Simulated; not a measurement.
# How long does HSE06 take for YAgSe2?

The system is a crystal of composition YAgSe2. A run at the HSE06 level (8 atoms, 4×4×4 k mesh) took 5.7 min, on 4 threads of an AMD EPYC 9R45 (Zen 5).

Cell: 8 atoms, space group Cm, edges of 5.726, 5.605 and 7.271 Å, angles of 67.3°, 67.7° and 90°, 24.53 Å³ per atom. Single points with forces and stress, computed with an electronic-structure code. Settings: no spin polarisation.

| Method | Basis | k mesh | Gap (eV) | Pressure (GPa) | Largest force (eV/Å) | Wall time | Hardware | Notes |
| --- | --- | --- | --- | --- | --- | --- | --- | --- |
| PBE | PAW, 420 eV | 6×6×6 | 0.57 | 0.7 | 0.095 | 15 s | 4 threads, AMD EPYC 9R45 (Zen 5) | also bands on a path and fields on a grid |
| r²SCAN | PAW, 500 eV | 4×4×4 | 1.05 | 0.0 | 0.005 | 38 s | 2 threads, Arm Neoverse V2 |  |
| HSE06 | PAW, 420 eV | 4×4×4 | 1.50 | 0.0 | 0.062 | 5.7 min | 4 threads, AMD EPYC 9R45 (Zen 5) | also bands on a path |
| PBE0 | PAW, 420 eV | 4×4×4 | 2.13 | 0.0 | 0.061 | 7.0 min | 4 threads, AMD EPYC 9R45 (Zen 5) | also bands on a path |

No ratio to PBE is drawn for r²SCAN, HSE06 or PBE0, since the runs differ in hardware or settings.

Starting cell: 8 atoms, space group Cm, edges of 5.775, 5.574 and 7.320 Å, angles of 67.6°, 67.4° and 90°, 24.78 Å³ per atom. Relaxation of cell and atoms, run with an electronic-structure code. Settings: plane waves to 500 eV with PAW; a 4×4×4 k mesh; no spin polarisation. r²SCAN took 40 s on 4 threads of an AMD EPYC 9R45 (Zen 5). Result: relaxed volume 24.53 Å³/atom, gap 1.05 eV.

The HSE06 run was launched with `dft run input.yaml --threads 4 --pin off --max-ram 5529MiB --backend cpu --events-out ev --progress --plain --runs-dir out`.

Each time is the wall time of a single run on a host shared with other jobs, which makes it rough. The program was a development build of December 2026, and later builds may differ in speed. Gaps are read on the k mesh, which can miss the band edges. The results hold for the settings shown, and need not be converged.
